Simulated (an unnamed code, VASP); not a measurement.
The cost of calculations on Tl2S

The system is a crystal of composition Tl2S. A relaxation of cell and atoms at the r²SCAN+rVV10 level (6 atoms, 6×6×4 k mesh) needed 50 min in VASP, with 1 MPI rank on an Intel Xeon.

Starting cell: 6 atoms, space group P6_3/mmc, edges of 5.211, 5.211 and 6.624 Å, angles of 90°, 90° and 120°, 25.96 Å³ per atom. Relaxation of cell and atoms, computed with VASP 6.6.1. Settings: plane waves to 550 eV with PAW (S, Tl_d); a 6×6×4 k mesh; no spin polarisation. r²SCAN+rVV10 took 50 min with 1 MPI rank on an Intel Xeon. Result: relaxed volume 26.92 Å³/atom, gap 0.29 eV.

The time of r²SCAN+rVV10 includes a first relaxation with PBE, which took 10 min.

Starting cell: 12 atoms, space group P1, edges of 10.461, 5.160 and 6.524 Å, angles of 89.1°, 89.7° and 120.3°, 25.32 Å³ per atom. Relaxation of cell and atoms, computed with the unnamed code. Further output: fields on a grid. Settings: plane waves to 420 eV with PAW; a 4×4×4 k mesh; no spin polarisation; PBEsol. Result: relaxed volume 28.61 Å³/atom, gap 0.57 eV.

Each step of the r²SCAN+rVV10 run was launched with:
    mpirun -np 1 vasp_std > vasp.out

Each time is the wall time of a single run on a host shared with other jobs, which makes it rough. Gaps are read on the k mesh, which can miss the band edges. Results belong to these settings; their convergence is not shown here.
